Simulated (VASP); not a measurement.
# The cost of calculations on Ac2Te

The system is a crystal of composition Ac2Te. A run at the r²SCAN level (3 atoms, 8×8×8 k mesh) finished in 13 min in VASP, with 1 MPI rank on an Intel Xeon.

Cell: 3 atoms, space group Fm-3m, edges of 5.495 Å, angles of 60°, 39.11 Å³ per atom. Single points, run with VASP 6.6.1. Settings: no spin polarisation.
- LDA (plane waves to 500 eV with PAW (Ac, Te); 8×8×8 mesh; also fields on a grid): 51 s with 1 MPI rank on an AMD EPYC (Zen 5); no gap, pressure −1.1 GPa
- PBEsol (plane waves to 500 eV with PAW (Ac, Te); 12×12×12 mesh): 2.2 min with 1 MPI rank on an Intel Xeon; no gap, pressure 0.0 GPa
- r²SCAN (plane waves to 800 eV with PAW (Ac, Te); 8×8×8 mesh): 13 min with 1 MPI rank on an Intel Xeon; no gap, pressure 2.2 GPa

No ratio to LDA is drawn for r²SCAN, since the runs differ in hardware and settings. The time of r²SCAN includes a first step with PBE, which took 2.7 min.

Each step of the r²SCAN run was launched with `mpirun -np 1 vasp_std > vasp.out`.

Times are wall-clock times, each measured once on a host shared with other jobs, which makes it rough. The results hold for the settings shown, and need not be converged.
